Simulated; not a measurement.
# CH8BN2: results and run times by method

CH8BN2 (SMILES BN.[CH2]N) has 12 atoms, and is taken here as neutral and with spin multiplicity 2. A run at the r²SCAN-D4/def2-SVP level (96 basis functions) took 3.0 s, on 2 threads of an Arm Neoverse V1. Every run below took under ten seconds.

Neighbour distances include: C–N 1.39 Å, B–N 1.39 Å, N–H 1.01 Å, C–H 1.07 Å. No bond of normal length joins CH4N and BNH4, which come within 2.42 Å. Single points, run with an electronic-structure code. Settings: unrestricted. Each one ran with 2 threads of an Arm Neoverse V1.
- r²SCAN-D4 (def2-SVP, 96 functions; no search from other starts): 3.0 s; energy −176.99363 hartree
- HF (STO-3G, 28 functions): 0.14 s; energy −173.86180 hartree

No cost ratio is given, since the runs differ in settings.

The r²SCAN-D4/def2-SVP run was launched with `dft run input.yaml --threads 2 --pin off --max-ram 4350MiB --events-out events.jsonl --progress --plain --runs-dir runs`.

Times are wall-clock times, each measured once on a host shared with other jobs, which makes it rough. The program was a development build of December 2026, and later builds may differ in speed. Unless noted, its times include a search for a lower state from other starts. The results hold for the settings shown, and need not be converged.
